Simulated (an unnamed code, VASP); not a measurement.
# NaSi2P3: PBEsol and r²SCAN

The system is a crystal of composition NaSi2P3. A relaxation of cell and atoms at the r²SCAN+rVV10 level (6 atoms, 12×12×2 k mesh) needed 63 min in VASP, with 1 MPI rank on an AMD EPYC (Zen 5).

Starting cell: 6 atoms, space group P3m1, edges of 3.689, 3.689 and 10.620 Å, angles of 90°, 90° and 120°, 20.86 Å³ per atom. Relaxation of cell and atoms, computed with VASP 6.6.1. Settings: plane waves to 550 eV with PAW (Na_pv, P, Si); a 12×12×2 k mesh; no spin polarisation. r²SCAN+rVV10 took 63 min with 1 MPI rank on an AMD EPYC (Zen 5). Result: relaxed volume 20.84 Å³/atom, no gap.

The time of r²SCAN+rVV10 includes a first relaxation with PBE, which took 7.9 min.

Starting cell: 6 atoms, space group P3m1, edges of 4.089, 4.089 and 9.936 Å, angles of 90°, 90° and 120°, 23.98 Å³ per atom. Relaxation of cell and atoms, run with the unnamed code. Further output: fields on a grid. Settings: plane waves to 420 eV with PAW; a 6×6×2 k mesh; no spin polarisation; PBEsol. Result: relaxed volume 20.86 Å³/atom, no gap.

Each step of the r²SCAN+rVV10 run was launched with `mpirun -np 1 vasp_std > vasp.out`.

Times are wall-clock times, each measured once on a shared host, where other jobs can slow it. The unnamed code was a development build of December 2026. Results belong to these settings; their convergence is not shown here.
